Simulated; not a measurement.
# How long does PBE0 take for C6H4ClF?

C6H4ClF (SMILES C=C1C=C(Cl)C=C1F) has 12 atoms, and is taken here as neutral and with spin multiplicity 3, which need not be its ground state. A run at the PBE0/def2-SVPD level (202 basis functions) finished in 17 s, on 4 threads of an Arm Neoverse N1.

Neighbour distances: C–Cl 1.73 Å, C–F 1.33 Å, C–C 1.35 to 1.48 Å, C–H 1.09 Å. Single point, run with an electronic-structure code. Settings: def2-SVPD (202 functions); unrestricted. PBE0 took 17 s on 4 threads of an Arm Neoverse N1. Result: energy −790.06835 hartree.

Another geometry was used too. Neighbour distances: C–Cl 1.70 Å, C–F 1.34 Å, C–C 1.34 to 1.47 Å, C–H 1.07 to 1.08 Å. Single point, run with an electronic-structure code. Settings: def2-SVP (136 functions); unrestricted; no search from other starts. r²SCAN-D4 took 6.6 s on 4 threads of an Arm Neoverse N1. Result: energy −790.36096 hartree.

The PBE0/def2-SVPD run was launched with `dft run input.yaml --threads 4 --pin off --max-ram 7830MiB --events-out events.jsonl --progress --plain --runs-dir runs`.

Each time is the wall time of a single run on a host shared with other jobs, which makes it rough. The program was a development build of December 2026, and later builds may differ in speed. Unless noted, its times include a search for a lower state from other starts. Results belong to these settings; their convergence is not shown here.
